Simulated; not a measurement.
# SnSi2H2Cl: results and run times by method

SnSi2H2Cl has 6 atoms, and is taken here with a charge of +1 and with spin multiplicity 1. A run at the r²SCAN-D4/def2-SVP level (90 basis functions) took 3.9 s, on 1 thread of an Arm Neoverse V2. Every run below took under ten seconds.

Neighbour distances include: Sn–Cl 2.71 Å, Sn–Si 2.76 Å, Si–Cl 2.21 Å, Si–Si 2.27 Å. Single points, computed with an electronic-structure code. Each one ran with 1 thread of an Arm Neoverse V2.
- r²SCAN-D4 (def2-SVP, 90 functions; no search from other starts; core potential): 3.9 s; energy −1254.01524 hartree, HOMO–LUMO gap 1.15 eV
- HF (STO-3G, 56 functions): 1.6 s; energy −6989.95213 hartree

No ratio is drawn from the two times, since the runs differ in settings.

The r²SCAN-D4/def2-SVP run was launched with `dft run input.yaml --threads 1 --pin off --max-ram 2610MiB --events-out events.jsonl --progress --plain --runs-dir runs`.

Each time is the wall time of a single run on a shared host, where other jobs can slow it. The times of the program are those of a development build of December 2026. Unless noted, its times include a search for a lower state from other starts. The results hold for the settings shown, and need not be converged.
